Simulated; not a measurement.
CH2SSe: results and run times by method

CH2SSe (SMILES SC=[Se]) has 5 atoms, and is taken here as neutral and with spin multiplicity 1. A run at the CCSD(T)/def2-TZVPP level (149 basis functions) needed 27 s, on 2 threads of an Arm Neoverse V1.

Neighbour distances: C–Se 1.76 Å, C–S 1.71 Å, S–H 1.35 Å, C–H 1.09 Å. Single points, computed with an electronic-structure code. Hardware for each run: 2 threads of an Arm Neoverse V1.

Method     Basis                       Energy (hartree)  Correlation energy (hartree)  HOMO–LUMO gap (eV)  Dipole (D)  Wall time  Notes
BLYP-D4    def2-TZVPP (149 functions)  −2839.09195       –                             1.97                –           1.6 s
revPBE-D4  def2-TZVPP (149 functions)  −2838.79508       –                             2.00                –           1.5 s
B97M-V     def2-TZVPP (149 functions)  −2838.51816       –                             2.44                –           7.0 s
r²SCAN-D4  def2-TZVPP (149 functions)  −2838.99775       –                             2.26                1.94        4.2 s      also forces
HSE06-D4   def2-TZVPP (149 functions)  −2838.58311       –                             3.13                –           2.5 s
LC-ωPBE    def2-TZVPP (149 functions)  −2838.57345       –                             8.59                –           2.2 s
PBE0-D4    def2-TZVPP (149 functions)  −2838.58948       –                             3.90                –           2.4 s
B2PLYP     def2-TZVPP (149 functions)  −2838.51815       –                             –                   –           3.9 s      15 frozen orbitals
MP2        def2-QZVPP (276 functions)  −2837.39918       −0.93761                      –                   –           13 s       15 frozen orbitals
RPA@PBE    def2-TZVPP (149 functions)  −2837.32231       −0.96630                      –                   –           3.0 s      15 frozen orbitals
CCSD(T)    def2-TZVPP (149 functions)  −2837.06317       −0.66190                      –                   –           27 s       15 frozen orbitals

At the same numerical settings on the same kind of machine, B2PLYP/def2-TZVPP took about 2.5 times as long as BLYP-D4/def2-TZVPP, RPA@PBE/def2-TZVPP about 1.9 times and CCSD(T)/def2-TZVPP about 17 times. No ratio to BLYP-D4/def2-TZVPP is drawn for r²SCAN-D4/def2-TZVPP or MP2/def2-QZVPP, since the runs differ in settings.

Neighbour distances at the start: C–Se 1.78 Å, C–S 1.73 Å, S–H 1.37 Å, C–H 1.11 Å. Geometry optimisations, computed with an electronic-structure code. Settings: def2-TZVP (128 functions).

Method   Energy (hartree)  Correlation energy (hartree)  Dipole (D)  Wall time  Hardware
PBE0-D4  −2838.58850       –                             1.84        56 s       1 thread, Arm Neoverse N1
MP2      −2836.99978       −0.59949                      –           56 s       1 thread, Arm Neoverse V1

No cost ratio is given, since the runs differ in hardware.

The CCSD(T)/def2-TZVPP run was launched with:
    dft run in.yaml --threads 2 --pin off --events-out ev --progress --plain --max-ram 4352MiB

Each time is the wall time of a single run on a host shared with other jobs, which makes it rough. The times of the program are those of a development build of December 2026. Unless noted, its times include a search for a lower state from other starts. The results hold for the settings shown, and need not be converged.
